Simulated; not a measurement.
Zr31SnO64 at 2 levels of theory: results, times and hardware

The system is a supercell of composition Zr31SnO64 with a charge of +1 per cell. A run at the r²SCAN level (96 atoms, 1×1×1 k mesh) took 52 s, on 8 threads of an Arm Neoverse V2. Every run below took under five minutes.

Cell: 96 atoms, edges of 10.379, 10.483 and 10.758 Å, angles of 90°, 99.7° and 90°, 12.02 Å³ per atom. Single points with forces, computed with an electronic-structure code. Settings: spin-polarised; total moment held. Each run used 8 threads of an Arm Neoverse V2.

Method  Basis                         k mesh         Gap (eV)  Largest force (eV/Å)  Net moment (μB)  Wall time  Notes
PBE     PAW (an earlier set), 420 eV  2×2×2 shifted  none      0.029                 1.00             4.7 min    started from an earlier run; also populations, field gradients and analysis of states
r²SCAN  PAW (an earlier set), 500 eV  1×1×1          0.06      0.265                 1.00             52 s

No cost ratio is given, since the runs differ in settings.

The r²SCAN run was launched with:
    dft run input.yaml --threads 8 --pin off --max-ram 19783MiB --backend cpu --events-out ev --progress --plain --runs-dir out

Each time is the wall time of a single run on a host shared with other jobs, which makes it rough. The times of the program are those of a development build of December 2026. With spin, its times can include a search for a lower state. Gaps lie between the cell's highest filled and lowest empty level on the k mesh. Results belong to these settings; their convergence is not shown here.
